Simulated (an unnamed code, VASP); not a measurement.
TiGeSe3: results and run times by method

The system is a crystal of composition TiGeSe3. A relaxation of cell and atoms at the r²SCAN+rVV10 level (10 atoms, 8×8×4 k mesh) needed 6.6 min in the unnamed code, on 4 threads of an Arm Neoverse V2.

Starting cell: 10 atoms, space group Cmcm, edges of 6.657, 6.657 and 8.934 Å, angles of 90°, 90° and 149.6°, 20.02 Å³ per atom. Relaxation of cell and atoms, computed with the unnamed code. Settings: plane waves to 500 eV with PAW; an 8×8×4 k mesh; no spin polarisation. r²SCAN+rVV10 took 6.6 min on 4 threads of an Arm Neoverse V2. Result: relaxed volume 21.25 Å³/atom, no gap.

The cell is the same as at the start above. Single point with forces and stress, computed with VASP 6.6.1. Settings: plane waves to 500 eV with PAW (Ge_d, Se, Ti_sv); a 6×6×2 k mesh; no spin polarisation; PBEsol. Result: no gap, pressure 0.1 GPa, largest force 0.014 eV/Å.

The r²SCAN+rVV10 run was launched with:
    dft run input.yaml --threads 4 --pin off --max-ram 4608MiB --backend cpu --events-out ev --progress --plain --runs-dir out

Times are wall-clock times, each measured once on a host shared with other jobs, which makes it rough. The unnamed code was a development build of December 2026, and later builds may differ in speed. Results belong to these settings; their convergence is not shown here.
